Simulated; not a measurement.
Timings for PbSnO2: PBE and r²SCAN

The system is a crystal of composition PbSnO2. A run at the r²SCAN level (8 atoms, 6×6×6 k mesh) took 61 s, on 1 thread of an Arm Neoverse V2.

Cell: 8 atoms, space group Pmma, edges of 5.589, 5.587 and 5.398 Å, angles of 90°, 21.07 Å³ per atom. Single points, computed with an electronic-structure code. Settings: a 6×6×6 k mesh; no spin polarisation. Each one ran with 1 thread of an Arm Neoverse V2.

Method  Basis        Gap (eV)  Pressure (GPa)  Largest force (eV/Å)  Wall time  Notes
PBE     PAW, 420 eV  0.98      –               –                     42 s       started from an earlier run; also analysis of states
r²SCAN  PAW, 500 eV  1.23      −3.3            0.510                 61 s       also forces and stress

No ratio is drawn from the two times, since the runs differ in settings. The forces show that the atoms are well away from equilibrium.

The r²SCAN run was launched with:
    dft run input.yaml --threads 1 --pin off --max-ram 2560MiB --backend cpu --events-out ev --progress --plain --runs-dir out

Each time is the wall time of a single run on a host shared with other jobs, which makes it rough. The program was a development build of December 2026, and later builds may differ in speed. Gaps are read on the k mesh, which can miss the band edges. Results belong to these settings; their convergence is not shown here.
